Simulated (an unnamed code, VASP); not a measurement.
# CaVO3 at 3 levels of theory: results, times and hardware

The system is a crystal of composition CaVO3.

Cell: 5 atoms, space group Pm-3m, edges of 3.830 Å, angles of 90°, 11.24 Å³ per atom. Single points with forces and stress, run with the unnamed code. Settings: a 10×10×10 k mesh; no spin polarisation. Hardware for each run: 1 thread of an Arm Neoverse V1.

| Method | Basis | Gap (eV) | Pressure (GPa) | Wall time | Notes |
| --- | --- | --- | --- | --- | --- |
| PBE | PAW, 420 eV | none | −4.5 | 4.6 s |  |
| r²SCAN | PAW, 500 eV | none | −9.3 | 17 s | also fields on a grid |

No cost ratio is given, since the runs differ in settings.

Another cell: 5 atoms, space group Pm-3m, edges of 3.889 Å, angles of 90°, 11.77 Å³ per atom. Single point with populations, run with VASP 6.6.1. Settings: plane waves to 520 eV with PAW (Ca_sv, O, V_sv); a 5×5×5 k mesh; spin-polarised; PBE0 with 4 MPI ranks on an Intel Xeon Platinum 8488C (Sapphire Rapids). Result: no gap, pressure −15.8 GPa, net moment 1.00 μB.

PBE0 includes a first step with PBE.

Each step of the PBE0 run was launched with `mpirun -np 4 vasp_std > vasp.out`.

Times are wall-clock times, each measured once on a host shared with other jobs, which makes it rough. The times of the unnamed code are those of a development build of December 2026. Results belong to these settings; their convergence is not shown here.
